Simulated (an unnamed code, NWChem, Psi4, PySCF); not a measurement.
# C3H8S at 16 levels of theory: results, times and hardware

C3H8S (SMILES CC(C)S) has 12 atoms, and is taken here as neutral and with spin multiplicity 1. A run at the CCSD(T)/cc-pVDZ level (100 basis functions) needed 81 s in Psi4, on 1 thread of an AMD EPYC 7R43 (Zen 3).

Neighbour distances: C–S 1.82 Å, C–C 1.52 Å, S–H 1.34 Å, C–H 1.09 to 1.10 Å. Single points, run with Psi4 1.11. Settings: cc-pVDZ (100 functions).

| Method | Energy (hartree) | Correlation energy (hartree) | HOMO–LUMO gap (eV) | Dipole (D) | Wall time | Hardware | Notes |
| --- | --- | --- | --- | --- | --- | --- | --- |
| PBE | −516.98112 | – | 5.34 | 1.59 | 40 s | 1 thread, Intel Xeon 6975P-C (Granite Rapids) | also forces |
| M06-L | −517.31558 | – | 6.03 | 1.76 | 92 s | 1 thread, Intel Xeon Platinum 8488C (Sapphire Rapids) |  |
| TPSS | −517.37738 | – | 5.68 | 1.63 | 81 s | 1 thread, Intel Xeon Platinum 8488C (Sapphire Rapids) |  |
| HF | −515.80242 | – | 13.89 | 1.75 | 6.3 s | 1 thread, Intel Xeon Platinum 8488C (Sapphire Rapids) |  |
| HSE06 | −517.07225 | – | 6.79 | 1.66 | 83 s | 1 thread, AMD EPYC 9R14 (Zen 4) | also forces |
| PBE0 | −517.04629 | – | 7.58 | 1.67 | 45 s | 1 thread, Intel Xeon Platinum 8488C (Sapphire Rapids) |  |
| ωB97M-V | −517.22699 | – | 11.75 | 1.58 | 5.3 min | 1 thread, Intel Xeon at 2.7 GHz |  |
| DSD-PBEP86 | −516.73321 | – | – | – | 32 s | 1 thread, Intel Xeon Platinum 8488C (Sapphire Rapids) | 8 frozen orbitals; density fitting for correlation |
| MP2 | −516.37815 | −0.57573 | – | – | 12 s | 1 thread, Intel Xeon Platinum 8488C (Sapphire Rapids) | 8 frozen orbitals |
| MP3 | −516.43001 | −0.62758 | – | – | 16 s | 1 thread, Intel Xeon Platinum 8488C (Sapphire Rapids) | 8 frozen orbitals |
| CCSD(T) | −516.45564 | −0.65322 | – | – | 81 s | 1 thread, AMD EPYC 7R43 (Zen 3) | 8 frozen orbitals |

On like hardware and at like settings, PBE0 took about 0.49 times as long as M06-L. A ratio under one can come from fewer iterations or a quieter host. No ratio to M06-L is drawn for the other higher levels, since the runs differ in hardware or settings. MP2 gives 88 % of the correlation energy of CCSD(T).

The geometry is the same as above. Single points, run with the unnamed code.

| Method | Basis | Energy (hartree) | Correlation energy (hartree) | HOMO–LUMO gap (eV) | Dipole (D) | Hardware | Notes |
| --- | --- | --- | --- | --- | --- | --- | --- |
| SVWN5 | aug-cc-pVDZ (168 functions) | −514.82546 | – | 4.76 | 1.76 | 1 thread, AMD EPYC 9R45 (Zen 5) | also forces |
| PBE0 | def2-SVP (100 functions) | −516.83033 | – | 7.65 | 1.64 | 1 thread, AMD EPYC 9R45 (Zen 5) | also forces |
| RPA@PBE | x2c-TZVPPall (247 functions) | −518.15445 | −1.21918 | – | – | 1 thread, Arm Neoverse V1 | 8 frozen orbitals |
| CCSD(T) | ANO-RCC-VDZP (100 functions) | −517.64410 | −0.66811 | – | – | 1 thread, Arm Neoverse V1 | 8 frozen orbitals |

No ratio to SVWN5/aug-cc-pVDZ is drawn for PBE0/def2-SVP, RPA@PBE/x2c-TZVPPall or CCSD(T)/ANO-RCC-VDZP, since the runs differ in hardware or settings.

The geometry is the same as above. Single points, run with NWChem 7.3.0. Settings: cc-pVDZ (100 functions).

| Method | Energy (hartree) | Correlation energy (hartree) | HOMO–LUMO gap (eV) | Dipole (D) | Hardware | Notes |
| --- | --- | --- | --- | --- | --- | --- |
| PBE | −516.98112 | – | 5.34 | 1.59 | 1 thread, Intel Xeon Platinum 8488C (Sapphire Rapids) | also forces |
| r²SCAN | −517.22825 | – | 5.96 | 1.71 | 1 thread, Intel Xeon 6975P-C (Granite Rapids) | also forces |
| HF | −515.80242 | – | 13.89 | 1.75 | 1 thread, Intel Xeon Platinum 8488C (Sapphire Rapids) | also forces |
| B3LYP | −517.35015 | – | 7.06 | 1.57 | 1 thread, Intel Xeon Platinum 8488C (Sapphire Rapids) | also forces |
| B2PLYP | −517.04194 | – | – | – | 1 thread, Intel Xeon 6975P-C (Granite Rapids) | 8 frozen orbitals |
| MP2 | −516.37815 | −0.57573 | – | – | 1 thread, AMD EPYC 7R43 (Zen 3) | 8 frozen orbitals; also forces |
| CCSD(T) | −516.45564 | −0.65322 | – | – | 1 thread, Intel Xeon Platinum 8488C (Sapphire Rapids) | 8 frozen orbitals |

No ratio to PBE is drawn for the higher levels, because of different hardware or settings or possibly different loads on the hosts. MP2 gives 88 % of the correlation energy of CCSD(T).

The geometry is the same as above. Single points, run with PySCF 2.14.0. Settings: cc-pVDZ (100 functions). Each one ran with 1 thread of an Arm Neoverse V1.

| Method | Energy (hartree) | Correlation energy (hartree) | HOMO–LUMO gap (eV) | Dipole (D) | Notes |
| --- | --- | --- | --- | --- | --- |
| PBE | −516.98112 | – | 5.34 | 1.59 |  |
| r²SCAN | −517.22826 | – | 5.96 | 1.71 |  |
| B3LYP | −517.35015 | – | 7.06 | 1.57 |  |
| CCSD(T) | −516.45564 | −0.65322 | – | – | 8 frozen orbitals |

The CCSD(T)/cc-pVDZ (Psi4) run was launched with `python c3h8s.py`.

Times are wall-clock times, each measured once on a shared host, where other jobs can slow it. Results belong to these settings; their convergence is not shown here.
